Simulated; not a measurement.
# How long does CCSD(T) take for CH2ClGaSi?

CH2ClGaSi has 6 atoms, and is taken here as neutral and with spin multiplicity 1. A run at the CCSD(T)/def2-TZVP level (165 basis functions) took 42 s, on 2 threads of an Arm Neoverse V1. Every run below took under a minute.

Neighbour distances include: Ga–Cl 2.73 Å, Ga–C 2.21 Å, Si–Cl 2.24 Å, Si–C 1.81 Å. Single points, run with an electronic-structure code. Hardware for each run: 2 threads of an Arm Neoverse V1.
- PBE0 (def2-TZVPD, 198 functions; also forces): 7.5 s; energy −2713.33053 hartree, HOMO–LUMO gap 3.87 eV, dipole 2.05 D
- CCSD(T) (def2-TZVP, 165 functions; 20 frozen orbitals): 42 s; energy −2711.47887 hartree, correlation energy −0.72663 hartree

No ratio is drawn from the two times, since the runs differ in settings.

Another geometry was used too. Neighbour distances include: Ga–Cl 2.44 Å, Ga–C 2.46 Å, Si–Cl 2.48 Å, Si–C 1.81 Å. Single point, computed with an electronic-structure code. Settings: def2-SVP (92 functions); no search from other starts. r²SCAN-D4 took 1.9 s on 2 threads of an Arm Neoverse V1. Result: energy −2713.25593 hartree.

The CCSD(T)/def2-TZVP run was launched with `dft run input.yaml --threads 2 --pin off --max-ram 4350MiB --events-out events.jsonl --progress --plain --runs-dir runs`.

Times are wall-clock times, each measured once on a host shared with other jobs, which makes it rough. The times of the program are those of a development build of December 2026. Unless noted, its times include a search for a lower state from other starts. The results hold for the settings shown, and need not be converged.
